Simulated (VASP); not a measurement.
# Ni3Cu: results and run times by method

The system is a crystal of composition Ni3Cu. A run at the r²SCAN level (4 atoms, 11×11×11 k mesh) needed 24 min in VASP, with 1 MPI rank on an AMD EPYC (Zen 5).

Cell: 4 atoms, space group I4/mmm, edges of 4.267 Å, angles of 131.4°, 131.4° and 71.2°, 10.70 Å³ per atom. Single points with forces, stress and populations, computed with VASP 6.6.1. Settings: spin-polarised.

| Method | Basis | k mesh | Gap (eV) | Pressure (GPa) | Net moment (μB) | Wall time | Hardware | Notes |
| --- | --- | --- | --- | --- | --- | --- | --- | --- |
| LDA | PAW (Cu, Ni), 520 eV | 11×11×11 | none | −9.6 | 1.36 | 7.2 min | 1 MPI rank, Intel Xeon Platinum 8259CL (Cascade Lake) |  |
| PBE | PAW (Cu, Ni), 520 eV | 6×6×6 | none | 8.0 | 1.75 | 2.2 min | 1 MPI rank, AMD EPYC 7R13 (Zen 3) | also fields on a grid |
| r²SCAN | PAW (Cu, Ni), 660 eV | 11×11×11 | none | 0.4 | 1.83 | 24 min | 1 MPI rank, AMD EPYC (Zen 5) |  |

No ratio to PBE is drawn for r²SCAN, since the runs differ in hardware and settings. The time of r²SCAN includes a first step with PBE, which took 5.3 min. A busy host probably lengthened the run of PBE.

Each step of the r²SCAN run was launched with `mpirun -np 1 vasp_std > vasp.out`.

Each time is the wall time of a single run on a host shared with other jobs, which makes it rough. The results hold for the settings shown, and need not be converged.
